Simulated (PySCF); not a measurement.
# Timings for C5H13NO2Si2: WP04 and PBE0

C5H13NO2Si2 (SMILES CN(C)C(=O)[SiH]1CC[SiH2]O1) has 23 atoms, and is taken here as neutral and with spin multiplicity 1. An NMR calculation at the PBE0/pcSseg-1 level (249 basis functions) took 59 s in PySCF, on 1 thread of an Arm Neoverse V1. Every run below took under five minutes.

Neighbour distances include: Si–O 1.68 to 1.69 Å, Si–C 1.89 to 1.90 Å, C–O 1.23 Å, C–N 1.35 to 1.44 Å. NMR calculations, run with PySCF 2.14.0 (with in-house routines). Settings: pcSseg-1 (249 functions); density fitting. Each run used 1 thread of an Arm Neoverse V1.

| Method | Mean C shielding (ppm) | Mean H shielding (ppm) | HOMO–LUMO gap (eV) | Wall time | Notes |
| --- | --- | --- | --- | --- | --- |
| PBE0 | 131.1 | 28.28 | 7.00 | 59 s | continuum solvent, methanol |
| WP04 | 117.1 | 28.89 | 5.91 | 70 s |  |

No cost ratio is given, since the runs differ in settings.

Times are wall-clock times, each measured once on a shared host, where other jobs can slow it. Results belong to these settings; their convergence is not shown here.
